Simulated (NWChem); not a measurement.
BNH3O2 at 4 levels of theory: results, times and hardware

BNH3O2 (SMILES [NH]B(O)O) has 7 atoms, and is taken here as neutral and with spin multiplicity 2. A run at the B2PLYP/6-31G** level (71 basis functions) needed 35 s in NWChem, on 1 thread of an Intel Xeon Platinum 8252C (Skylake/Cascade Lake). Every run below took under five minutes.

Neighbour distances: B–O 1.35 to 1.38 Å, B–N 1.40 Å, O–H 0.96 Å, N–H 1.00 Å. Single points, computed with NWChem 7.3.0. Settings: unrestricted. Hardware for each run: 1 thread of an Intel Xeon Platinum 8252C (Skylake/Cascade Lake).

Method  Basis                    Energy (hartree)  Dipole (D)  Wall time  Notes
BLYP    def2-SVP (71 functions)  −231.66979        2.66        94 s       also forces
HF      3-21G (42 functions)     −229.40680        3.46        5.4 s      also forces
B3LYP   6-31G* (66 functions)    −231.88851        2.78        32 s       Cartesian functions; also forces
B2PLYP  6-31G** (71 functions)   −231.68421        –           35 s       4 frozen orbitals

No ratio to BLYP/def2-SVP is drawn for B3LYP/6-31G* or B2PLYP/6-31G**, since the runs differ in settings.

The B2PLYP/6-31G** run was launched with:
    nwchem bh3no2.nw > bh3no2.out

Times are wall-clock times, each measured once on a host shared with other jobs, which makes it rough. Results belong to these settings; their convergence is not shown here.
